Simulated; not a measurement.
# What HF and r²SCAN cost for CH4S2Se

CH4S2Se (SMILES CS(=S)[SeH]) has 8 atoms, and is taken here as neutral and with spin multiplicity 1. A run at the r²SCAN-D4/def2-SVP level (102 basis functions) took 1.5 s, on 2 threads of an Intel Xeon at 2.7 GHz.

Neighbour distances include: Se–S 2.40 Å, S–S 1.92 Å, C–S 1.84 Å, Se–H 1.44 Å. Single points, computed with an electronic-structure code. Each one ran with 2 threads of an Intel Xeon at 2.7 GHz.
- r²SCAN-D4 (def2-SVP, 102 functions; no search from other starts): 1.5 s; energy −3237.77271 hartree
- HF (STO-3G, 45 functions): 0.29 s; energy −3199.54019 hartree

No ratio is drawn from the two times, since the runs differ in settings.

The r²SCAN-D4/def2-SVP run was launched with `dft run input.yaml --threads 2 --pin off --max-ram 4350MiB --events-out events.jsonl --progress --plain --runs-dir runs`.

Times are wall-clock times, each measured once on a shared host, where other jobs can slow it. The times of the program are those of a development build of December 2026. Unless noted, its times include a search for a lower state from other starts. The results hold for the settings shown, and need not be converged.
